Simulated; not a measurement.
# WNH2: results and run times by method

WNH2 has 4 atoms, and is taken here as neutral and with spin multiplicity 6, which need not be its ground state. A run at the CCSDT(Q)/def2-TZVPP level (115 basis functions) needed 1.9 min, on one NVIDIA H100 GPU and 2 threads of an AMD EPYC 7R13 (Zen 3).

Neighbour distances: W–N 1.96 Å, N–H 1.01 Å. Single points, computed with an electronic-structure code. Settings: unrestricted; core potential.

| Method | Basis | Energy (hartree) | Correlation energy (hartree) | Dipole (D) | Wall time | Hardware | Notes |
| --- | --- | --- | --- | --- | --- | --- | --- |
| LDA | def2-TZVPP (115 functions) | −122.36074 | – | – | 4.8 s | 1 × NVIDIA H100 + 2 threads, AMD EPYC 7R13 (Zen 3) |  |
| PBE | def2-TZVPP (115 functions) | −122.92828 | – | – | 9.5 s | 1 × NVIDIA H100 + 2 threads, AMD EPYC 7R13 (Zen 3) |  |
| r²SCAN | def2-TZVPP (115 functions) | −122.97463 | – | 0.13 | 11 s | 1 × NVIDIA H100 + 2 threads, AMD EPYC 7R13 (Zen 3) | also forces |
| HF | def2-TZVPP (115 functions) | −122.01192 | – | – | 5.5 s | 1 thread, AMD EPYC 7R13 (Zen 3) |  |
| B3LYP | def2-TZVPP (115 functions) | −122.97937 | – | – | 4.8 s | 1 × NVIDIA H100 + 2 threads, AMD EPYC 7R13 (Zen 3) |  |
| PBE0 | def2-TZVPP (115 functions) | −122.89001 | – | 0.04 | 10 s | 1 × NVIDIA H100 + 2 threads, AMD EPYC 7R13 (Zen 3) | also forces |
| ωB97M-V | def2-TZVPP (115 functions) | −122.84037 | – | 0.06 | 11 s | 1 × NVIDIA H100 + 2 threads, AMD EPYC 7R13 (Zen 3) | also forces |
| B2PLYP | def2-TZVPP (115 functions) | −122.71331 | – | – | 6.5 s | 1 × NVIDIA H100 + 2 threads, AMD EPYC 7R13 (Zen 3) | 5 frozen orbitals |
| MP2 | def2-SVP (56 functions) | −122.17729 | −0.25145 | – | 1.7 s | 1 thread, AMD EPYC 7R43 (Zen 3) | 5 frozen orbitals; also forces |
| RPA@PBE | def2-TZVPP (115 functions) | −122.53942 | −0.55869 | – | 7.0 s | 1 × NVIDIA H100 + 2 threads, AMD EPYC 7R13 (Zen 3) | 5 frozen orbitals |
| CCSD(T) | def2-TZVPP (115 functions) | −122.35844 | −0.34652 | – | 29 s | 1 × NVIDIA H100 + 2 threads, AMD EPYC 7R13 (Zen 3) | 5 frozen orbitals; also forces |
| CCSDT(Q) | def2-TZVPP (115 functions) | −122.35963 | −0.34771 | – | 1.9 min | 1 × NVIDIA H100 + 2 threads, AMD EPYC 7R13 (Zen 3) | 5 frozen orbitals |

No ratio to PBE/def2-TZVPP is drawn for the higher levels, because of different hardware or settings or searches for a lower state. CCSDT(Q)/def2-TZVPP lies 1.19 millihartree below CCSD(T)/def2-TZVPP.

The CCSDT(Q)/def2-TZVPP run was launched with `dft run in.yaml --threads 2 --pin off --events-out ev --progress --plain --max-ram 24576MiB --backend cuda --devices 0, --max-vram 18GiB`.

Each time is the wall time of a single run on a shared host, where other jobs can slow it. Other jobs may have used the GPU too. The program was a development build of December 2026, and later builds may differ in speed. Unless noted, its times include a search for a lower state from other starts. The results hold for the settings shown, and need not be converged.
